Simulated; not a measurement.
# What r²SCAN and PBE0 cost for CH7BSeSi

CH7BSeSi (SMILES CB[Se][SiH3]) has 11 atoms, and is taken here as neutral and with spin multiplicity 3, which need not be its ground state. A run at the PBE0/def2-TZVPD level (237 basis functions) needed 35 s, on 2 threads of an Arm Neoverse V1.

Neighbour distances include: Si–Se 2.31 Å, B–Se 1.94 Å, B–C 1.56 Å, Si–H 1.49 Å. Single point, computed with an electronic-structure code. Settings: def2-TZVPD (237 functions); unrestricted. PBE0 took 35 s on 2 threads of an Arm Neoverse V1. Result: energy −2757.62932 hartree.

Another geometry was used too. Neighbour distances include: Si–Se 2.30 Å, B–Se 1.90 Å, B–C 1.57 Å, Si–H 1.46 Å. Single point, computed with an electronic-structure code. Settings: def2-SVP (113 functions); unrestricted; no search from other starts. r²SCAN-D4 took 6.9 s on 2 threads of an Arm Neoverse V1. Result: energy −2757.57631 hartree.

The PBE0/def2-TZVPD run was launched with `dft run input.yaml --threads 2 --pin off --max-ram 4350MiB --events-out events.jsonl --progress --plain --runs-dir runs`.

Times are wall-clock times, each measured once on a shared host, where other jobs can slow it. The times of the program are those of a development build of December 2026. Unless noted, its times include a search for a lower state from other starts. Results belong to these settings; their convergence is not shown here.
